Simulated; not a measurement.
# How long does PBE0 take for Si2H7Br?

Si2H7Br has 10 atoms, and is taken here as neutral and with spin multiplicity 1. A geometry optimisation at the PBE0/def2-SVP level (103 basis functions) finished in 39 s, on 2 threads of an Arm Neoverse V1. Every run below took under a minute.

Neighbour distances at the start: Si–Br 2.29 Å, Si–Si 2.34 Å, Si–H 1.49 to 1.50 Å, H–H 0.72 Å. No bond of normal length joins Si2H5Br and H2, which come within 2.25 Å. Geometry optimisation, computed with an electronic-structure code. Settings: def2-SVP (103 functions). PBE0 took 39 s on 2 threads of an Arm Neoverse V1. Result: energy −3156.30085 hartree, dipole 1.49 D.

Neighbour distances at the start: Si–Br 2.30 Å, Si–Si 2.37 Å, Si–H 1.50 to 1.51 Å, H–H 0.72 Å. No bond of normal length joins Si2H5Br and H2, which come within 2.44 Å. Geometry optimisation, computed with an electronic-structure code. Settings: def2-SVP (103 functions). PBE took 28 s on 2 threads of an Arm Neoverse V2. Result: energy −3156.14232 hartree, dipole 1.39 D.

The PBE0 run was launched with `dft run input.yaml --threads 2 --pin off --max-ram 3072MiB --backend cpu --events-out ev --progress --plain --runs-dir out`.

Each time is the wall time of a single run on a shared host, where other jobs can slow it. The times of the program are those of a development build of December 2026. Unless noted, its times include a search for a lower state from other starts. The results hold for the settings shown, and need not be converged.
